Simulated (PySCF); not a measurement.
# The cost of calculations on C4H6NO

C4H6NO (SMILES CC1([O-])C=NC1) has 12 atoms, and is taken here with a charge of −1 and with spin multiplicity 1. A run at the B2PLYP/3-21G level (66 basis functions) finished in 30 s in PySCF, on 1 thread of an Intel Xeon at 2.7 GHz. Every run below took under five minutes.

Neighbour distances: C–O 1.29 Å, C–N 1.28 to 1.47 Å, C–C 1.54 to 1.62 Å, C–H 1.09 to 1.10 Å. Single points, run with PySCF 2.14.0. Hardware for each run: 1 thread of an Intel Xeon at 2.7 GHz.

| Method | Basis | Energy (hartree) | HOMO–LUMO gap (eV) | Wall time | Notes |
| --- | --- | --- | --- | --- | --- |
| BP86 | def2-SVP (114 functions) | −285.73069 | 2.22 | 1.7 min | also forces |
| HF | def2-SVP (114 functions) | −283.95424 | 12.25 | 34 s | also forces |
| B3LYP | 6-31G* (102 functions) | −285.93313 | 4.20 | 83 s | Cartesian functions; also forces |
| PBE0 | def2-SVP (114 functions) | −285.39954 | 4.63 | 1.7 min | also forces |
| B2PLYP | 3-21G (66 functions) | −283.92204 | – | 30 s | 6 frozen orbitals |

With matching settings and hardware, PBE0/def2-SVP took about as long as BP86/def2-SVP. No ratio to BP86/def2-SVP is drawn for B3LYP/6-31G* or B2PLYP/3-21G, since the runs differ in settings. The highest filled level lies above zero in at least one run, where the extra charge is then held only by the finite basis.

The B2PLYP/3-21G run was launched with `OMP_NUM_THREADS=1 python job.py`.

Each time is the wall time of a single run on a shared host, where other jobs can slow it. The results hold for the settings shown, and need not be converged.
